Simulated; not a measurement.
# What BLYP and CCSD(T) cost for C2F2OS

C2F2OS (SMILES O=C1SC1(F)F) has 6 atoms, and is taken here as neutral and with spin multiplicity 1. A run at the CCSD(T)/def2-TZVPP level (197 basis functions) needed 2.4 min, on 2 threads of an Arm Neoverse V1. Every run below took under five minutes.

Neighbour distances: C–S 1.77 to 1.82 Å, C–F 1.33 Å, C–O 1.18 Å, C–C 1.46 Å. Single points, computed with an electronic-structure code. Each run used 2 threads of an Arm Neoverse V1.

| Method | Basis | Energy (hartree) | Correlation energy (hartree) | HOMO–LUMO gap (eV) | Dipole (D) | Wall time | Notes |
| --- | --- | --- | --- | --- | --- | --- | --- |
| BLYP-D4 | def2-TZVPP (197 functions) | −749.40379 | – | 3.87 | – | 2.4 s |  |
| revPBE-D4 | def2-TZVPP (197 functions) | −749.27501 | – | 3.85 | – | 2.4 s |  |
| B97M-V | def2-TZVPP (197 functions) | −749.23645 | – | 4.50 | – | 11 s |  |
| r²SCAN-D4 | def2-TZVPP (197 functions) | −749.24906 | – | 4.26 | 1.44 | 6.0 s | also forces |
| HSE06-D4 | def2-TZVPP (197 functions) | −748.91733 | – | 5.46 | – | 3.6 s |  |
| LC-ωPBE | def2-TZVPP (197 functions) | −749.09525 | – | 11.20 | – | 3.0 s |  |
| PBE0-D4 | def2-TZVPP (197 functions) | −748.93931 | – | 6.25 | – | 3.3 s |  |
| B2PLYP | def2-TZVPP (197 functions) | −749.08595 | – | – | – | 6.5 s | 10 frozen orbitals |
| MP2 | def2-QZVPP (355 functions) | −748.42746 | −1.30420 | – | – | 21 s | 10 frozen orbitals |
| RPA@PBE | def2-TZVPP (197 functions) | −748.83323 | −1.81863 | – | – | 6.0 s | 10 frozen orbitals |
| CCSD(T) | def2-TZVPP (197 functions) | −748.35925 | −1.26194 | – | – | 2.4 min | 10 frozen orbitals |

On like hardware and at like settings, B2PLYP/def2-TZVPP took about 2.8 times as long as BLYP-D4/def2-TZVPP, RPA@PBE/def2-TZVPP about 2.5 times and CCSD(T)/def2-TZVPP about 61 times. No ratio to BLYP-D4/def2-TZVPP is drawn for r²SCAN-D4/def2-TZVPP or MP2/def2-QZVPP, since the runs differ in settings.

The CCSD(T)/def2-TZVPP run was launched with `dft run in.yaml --threads 2 --pin off --events-out ev --progress --plain --max-ram 4352MiB`.

Times are wall-clock times, each measured once on a host shared with other jobs, which makes it rough. The program was a development build of December 2026, and later builds may differ in speed. Unless noted, its times include a search for a lower state from other starts. The results hold for the settings shown, and need not be converged.
